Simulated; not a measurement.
AgGaS2: results and run times by method

The system is a periodic cell of composition AgGaS2. A run at the HSE06 level (64 atoms, 1×1×1 k mesh) needed 48 s, on one NVIDIA H100 GPU and 4 threads of an AMD EPYC 7R13 (Zen 3). Every run below took under a minute.

Cell: 64 atoms, edges of 11.304, 11.304 and 10.496 Å, angles of 90°, 20.96 Å³ per atom. Single points with forces, populations and analysis of states, run with an electronic-structure code. Settings: a 1×1×1 k mesh; no spin polarisation. Each run used one NVIDIA H100 GPU and 4 threads of an AMD EPYC 7R13 (Zen 3).

Method  Basis        Gap (eV)  Largest force (eV/Å)  Wall time
r²SCAN  PAW, 500 eV  1.50      0.443                 12 s
HSE06   PAW, 420 eV  2.21      0.475                 48 s

No ratio is drawn from the two times, since the runs differ in settings.

The HSE06 run was launched with:
    dft run in.yaml --threads 4 --pin off --max-ram 61750MiB --runs-dir r --events-out ev --progress --plain --backend cuda --devices 0, --max-vram 37GiB

Each time is the wall time of a single run on a host shared with other jobs, which makes it rough. Other jobs may have used the GPU too. The program was a development build of December 2026, and later builds may differ in speed. Gaps are read on the k mesh, which can miss the band edges. The results hold for the settings shown, and need not be converged.
